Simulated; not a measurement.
# Timings for WHO2ClF2: r²SCAN and PBE0

WHO2ClF2 (SMILES [O]=[W]([OH])([F])([F])[Cl]) has 7 atoms, and is taken here as neutral and with spin multiplicity 3, which need not be its ground state. A run at the PBE0/def2-TZVPD level (258 basis functions) needed 59 s, on 2 threads of an Arm Neoverse V1. Every run below took under a minute.

Neighbour distances: W–Cl 2.30 Å, W–F 1.86 to 1.87 Å, W–O 1.67 to 1.86 Å, O–H 0.96 Å. Single point, computed with an electronic-structure code. Settings: def2-TZVPD (258 functions); unrestricted; core potential. PBE0 took 59 s on 2 threads of an Arm Neoverse V1. Result: energy −877.79887 hartree.

Another geometry was used too. Neighbour distances: W–Cl 2.45 Å, W–F 1.90 to 1.94 Å, W–O 1.72 to 1.81 Å, O–H 0.96 Å. Single point, computed with an electronic-structure code. Settings: def2-SVP (111 functions); unrestricted; no search from other starts; core potential. r²SCAN-D4 took 7.8 s on 2 threads of an Arm Neoverse V1. Result: energy −877.56779 hartree.

The PBE0/def2-TZVPD run was launched with `dft run input.yaml --threads 2 --pin off --max-ram 5220MiB --events-out events.jsonl --progress --plain --runs-dir runs`.

Each time is the wall time of a single run on a host shared with other jobs, which makes it rough. The times of the program are those of a development build of December 2026. Unless noted, its times include a search for a lower state from other starts. Results belong to these settings; their convergence is not shown here.
